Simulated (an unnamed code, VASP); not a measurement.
# YHgBr5: PBEsol and r²SCAN

The system is a crystal of composition YHgBr5. A relaxation of cell and atoms at the r²SCAN+rVV10 level (7 atoms, 6×6×4 k mesh) finished in 77 s in the unnamed code, on 4 threads of an Arm Neoverse V1.

Starting cell: 7 atoms, space group P4/mmm, edges of 4.568, 4.568 and 9.680 Å, angles of 90°, 28.85 Å³ per atom. Relaxation of cell and atoms, run with the unnamed code. Further output: fields on a grid. Settings: plane waves to 500 eV with PAW; a 6×6×4 k mesh; no spin polarisation. r²SCAN+rVV10 took 77 s on 4 threads of an Arm Neoverse V1. Result: relaxed volume 29.10 Å³/atom, no gap.

Another cell: 7 atoms, space group P4/mmm, edges of 4.866, 4.866 and 7.571 Å, angles of 90°, 25.60 Å³ per atom. Single point with forces and stress, computed with VASP 6.6.1. Settings: plane waves to 500 eV with PAW (Br, Hg, Y_sv); a 4×4×2 k mesh; no spin polarisation; PBEsol. Result: no gap, pressure 0.1 GPa, largest force 0.016 eV/Å.

The r²SCAN+rVV10 run was launched with `dft run input.yaml --threads 4 --pin off --max-ram 4608MiB --backend cpu --events-out ev --progress --plain --runs-dir out`.

Each time is the wall time of a single run on a shared host, where other jobs can slow it. The unnamed code was a development build of December 2026, and later builds may differ in speed. Results belong to these settings; their convergence is not shown here.
